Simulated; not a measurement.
The cost of calculations on Mn2Cu

Mn2Cu has 3 atoms, and is taken here as neutral and with spin multiplicity 8, which need not be its ground state. A run at the PBE0-D4/def2-TZVPD level (144 basis functions) finished in 20 s, on 4 threads of an Arm Neoverse V2, building on an earlier run. Every run below took under a minute.

Neighbour distances: Mn–Cu 2.42 to 2.43 Å, Mn–Mn 2.77 Å. Single points, computed with an electronic-structure code. Settings: def2-TZVPD (144 functions); unrestricted; no search from other starts; started from an earlier run. Each one ran with 4 threads of an Arm Neoverse V2.

Method     Energy (hartree)  Wall time
PBE-D4     −3941.77107       8.5 s
r²SCAN-D4  −3942.41531       13 s
PBE0-D4    −3941.78647       20 s

No ratio to PBE-D4 is drawn for r²SCAN-D4 or PBE0-D4, because of a start from an earlier run. ⟨S²⟩ of the unrestricted determinant reaches 17.84, against 15.75 for a pure spin state.

The PBE0-D4 run was launched with:
    dft run in.yaml --threads 4 --pin off --events-out ev --progress --plain --max-ram 3916MiB

Times are wall-clock times, each measured once on a host shared with other jobs, which makes it rough. The program was a development build of December 2026, and later builds may differ in speed. Results belong to these settings; their convergence is not shown here.
